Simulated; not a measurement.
NaBe: results and run times by method

NaBe has 2 atoms, and is taken here with a charge of +1 and with spin multiplicity 3, which need not be its ground state. A run at the full CI/def2-TZVP level (51 basis functions) needed 2.1 s, on 1 thread of an AMD EPYC 7B13 (Zen 3). Every run below took under a minute.

Neighbour distances: Na–Be 2.90 Å. Single points, computed with an electronic-structure code. Hardware for each run: 1 thread of an AMD EPYC 7B13 (Zen 3).

Method   Basis                     Energy (hartree)  Correlation energy (hartree)  Wall time  Notes
PBE      cc-pVQZ (114 functions)   −176.54219        –                             4.4 s      unrestricted
r²SCAN   cc-pVQZ (114 functions)   −176.65648        –                             8.0 s      unrestricted; also forces
HF       cc-pVQZ (114 functions)   −176.21046        –                             1.6 s      unrestricted
B3LYP    cc-pVQZ (114 functions)   −176.70825        –                             2.8 s      unrestricted
r²SCANh  cc-pVQZ (114 functions)   −176.65358        –                             8.5 s      unrestricted
ωB97X-V  cc-pVQZ (114 functions)   −176.65061        –                             17 s       unrestricted
B2PLYP   cc-pVQZ (114 functions)   −176.55425        –                             5.5 s      6 frozen orbitals; unrestricted
MP2      STO-3G (14 functions)     −174.12890        −0.03904                      0.18 s     no frozen orbitals; restricted open-shell; also forces
RPA@PBE  cc-pVQZ (114 functions)   −176.25251        −0.05264                      9.0 s      6 frozen orbitals; unrestricted
CCSD(T)  cc-pVQZ (114 functions)   −176.21505        −0.00458                      41 s       6 frozen orbitals; unrestricted; also forces
full CI  def2-TZVP (51 functions)  −176.40072        –                             2.1 s      6 frozen orbitals; restricted open-shell; scalar-relativistic

No ratio to PBE/cc-pVQZ is drawn for the higher levels, because of different settings or searches for a lower state.

The full CI/def2-TZVP run was launched with:
    dft run in.yaml --threads 1 --pin off --events-out ev --progress --plain --max-ram 2393MiB

Times are wall-clock times, each measured once on a host shared with other jobs, which makes it rough. The program was a development build of December 2026, and later builds may differ in speed. Unless noted, its times include a search for a lower state from other starts. Results belong to these settings; their convergence is not shown here.
